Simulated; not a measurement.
# C3H5AlFN at 2 levels of theory: results, times and hardware

C3H5AlFN has 11 atoms, and is taken here as neutral and with spin multiplicity 1. A run at the CCSD(T)/def2-SVP level (113 basis functions) needed 11 s, on 2 threads of an Intel Xeon Platinum 8259CL (Cascade Lake).

Neighbour distances include: Al–N 2.29 Å, Al–C 1.98 to 2.10 Å, C–F 1.39 Å, C–N 1.18 Å. Single points, computed with an electronic-structure code. Hardware for each run: 2 threads of an Intel Xeon Platinum 8259CL (Cascade Lake).
- MP2 (def2-TZVPP, 267 functions; 10 frozen orbitals): 9.6 s; energy −513.41318 hartree, correlation energy −1.01033 hartree
- CCSD(T) (def2-SVP, 113 functions; 10 frozen orbitals): 11 s; energy −512.87105 hartree, correlation energy −0.87742 hartree

No cost ratio is given, since the runs differ in settings.

The CCSD(T)/def2-SVP run was launched with `dft run input.yaml --threads 2 --pin off --max-ram 5220MiB --events-out events.jsonl --progress --plain --runs-dir runs`.

Each time is the wall time of a single run on a shared host, where other jobs can slow it. The program was a development build of December 2026, and later builds may differ in speed. Unless noted, its times include a search for a lower state from other starts. Results belong to these settings; their convergence is not shown here.
